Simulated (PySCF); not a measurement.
# Timings for C3H9FSi: LDA, PBE0 and more

C3H9FSi has 14 atoms, and is taken here with a charge of +1 and with spin multiplicity 2. A run at the PBE0-D3(BJ)/ma-def2-TZVP level (235 basis functions) needed 22 s in PySCF, on 1 thread of an Arm Neoverse V1. Every run below took under a minute.

Neighbour distances: Si–F 1.61 Å, Si–C 1.83 to 2.18 Å, C–H 1.10 to 1.11 Å. Single points, run with PySCF 2.14.0 (with in-house routines). Settings: ma-def2-TZVP (235 functions); unrestricted; density fitting.

| Method | Energy (hartree) | Wall time | Hardware |
| --- | --- | --- | --- |
| LDA | −505.97770 | 26 s | 1 thread, Arm Neoverse V1 |
| PBE0-D3(BJ) | −508.56077 | 22 s | 1 thread, Arm Neoverse V1 |
| ωB97X-D3(BJ) | −509.02409 | 22 s | 1 thread, Arm Neoverse V2 |

On like hardware and at like settings, PBE0-D3(BJ) took about 0.87 times as long as LDA. A ratio under one can come from fewer iterations or a quieter host. No ratio to LDA is drawn for ωB97X-D3(BJ), since the runs differ in hardware.

Times are wall-clock times, each measured once on a host shared with other jobs, which makes it rough. Results belong to these settings; their convergence is not shown here.
